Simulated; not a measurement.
# What r²SCAN and CCSD(T) cost for C4H3NOS

C4H3NOS (SMILES O=Cc1cscn1) has 10 atoms, and is taken here as neutral and with spin multiplicity 1. A run at the CCSD(T)/def2-SVP level (117 basis functions) needed 18 s, on 2 threads of an Arm Neoverse V2.

Neighbour distances include: C–S 1.72 to 1.75 Å, C–O 1.21 Å, C–N 1.29 to 1.38 Å, C–C 1.38 to 1.48 Å. Single points, run with an electronic-structure code. Hardware for each run: 2 threads of an Arm Neoverse V2.

| Method | Basis | Energy (hartree) | Correlation energy (hartree) | Wall time | Notes |
| --- | --- | --- | --- | --- | --- |
| MP2 | def2-TZVPP (270 functions) | −681.37642 | −1.22152 | 9.9 s | 11 frozen orbitals |
| CCSD(T) | def2-SVP (117 functions) | −680.74772 | −1.05997 | 18 s | 11 frozen orbitals |

No ratio is drawn from the two times, since the runs differ in settings.

Another geometry was used too. Neighbour distances include: C–S 1.70 to 1.75 Å, C–O 1.20 Å, C–N 1.27 to 1.36 Å, C–C 1.37 to 1.46 Å. Single point, computed with an electronic-structure code. Settings: def2-SVP (117 functions); no search from other starts. r²SCAN-D4 took 2.4 s on 2 threads of an Arm Neoverse V2. Result: energy −681.86277 hartree, HOMO–LUMO gap 3.44 eV.

The CCSD(T)/def2-SVP run was launched with `dft run input.yaml --threads 2 --pin off --max-ram 5220MiB --events-out events.jsonl --progress --plain --runs-dir runs`.

Times are wall-clock times, each measured once on a host shared with other jobs, which makes it rough. The times of the program are those of a development build of December 2026. Unless noted, its times include a search for a lower state from other starts. Results belong to these settings; their convergence is not shown here.
